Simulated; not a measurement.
# Timings for LaO3: PBE and r²SCAN

The system is a crystal of composition LaO3. A run at the r²SCAN level (8 atoms, 8×8×4 k mesh) finished in 25 s, on 1 thread of an Intel Xeon Platinum 8375C (Ice Lake).

Cell: 8 atoms, space group P4/nmm, edges of 3.953, 3.953 and 7.398 Å, angles of 90°, 14.45 Å³ per atom. Single points with forces and stress, run with an electronic-structure code. Settings: an 8×8×4 k mesh; no spin polarisation. Each run used 1 thread of an Intel Xeon Platinum 8375C (Ice Lake).

| Method | Basis | Gap (eV) | Pressure (GPa) | Largest force (eV/Å) | Wall time | Notes |
| --- | --- | --- | --- | --- | --- | --- |
| PBE | PAW, 420 eV | none | 0.0 | 0.005 | 94 s | also bands on a path, DOS, Bader charges, populations and fields on a grid |
| r²SCAN | PAW, 500 eV | none | −2.4 | 0.366 | 25 s |  |

No ratio is drawn from the two times, since the runs differ in settings.

The r²SCAN run was launched with `dft run input.yaml --threads 1 --pin off --max-ram 2560MiB --backend cpu --events-out ev --progress --plain --runs-dir out`.

Each time is the wall time of a single run on a shared host, where other jobs can slow it. The program was a development build of December 2026, and later builds may differ in speed. Results belong to these settings; their convergence is not shown here.
